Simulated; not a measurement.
What r²SCAN and CCSD(T) cost for C6H7FN2

C6H7FN2 (SMILES CC(F)c1ncccn1) has 16 atoms, and is taken here as neutral and with spin multiplicity 1. A run at the CCSD(T)/def2-SVP level (161 basis functions) needed 41 s, on 4 threads of an AMD EPYC 9R14 (Zen 4).

Neighbour distances: C–F 1.39 Å, C–N 1.34 to 1.35 Å, C–C 1.40 to 1.52 Å, C–H 1.10 to 1.11 Å. Single points, computed with an electronic-structure code. Hardware for each run: 4 threads of an AMD EPYC 9R14 (Zen 4).

Method   Basis                       Energy (hartree)  Correlation energy (hartree)  Wall time  Notes
MP2      def2-TZVPP (377 functions)  −441.38257        −1.60084                      9.0 s      9 frozen orbitals
CCSD(T)  def2-SVP (161 functions)    −440.67393        −1.39581                      41 s       9 frozen orbitals

No ratio is drawn from the two times, since the runs differ in settings.

Another geometry was used too. Neighbour distances: C–F 1.38 Å, C–N 1.32 to 1.33 Å, C–C 1.39 to 1.52 Å, C–H 1.08 to 1.10 Å. Single point, run with an electronic-structure code. Settings: def2-SVP (161 functions); no search from other starts. r²SCAN-D4 took 1.4 s on 4 threads of an AMD EPYC 9R14 (Zen 4). Result: energy −441.62268 hartree.

The CCSD(T)/def2-SVP run was launched with:
    dft run input.yaml --threads 4 --pin off --max-ram 7830MiB --events-out events.jsonl --progress --plain --runs-dir runs

Times are wall-clock times, each measured once on a shared host, where other jobs can slow it. The program was a development build of December 2026, and later builds may differ in speed. Unless noted, its times include a search for a lower state from other starts. Results belong to these settings; their convergence is not shown here.
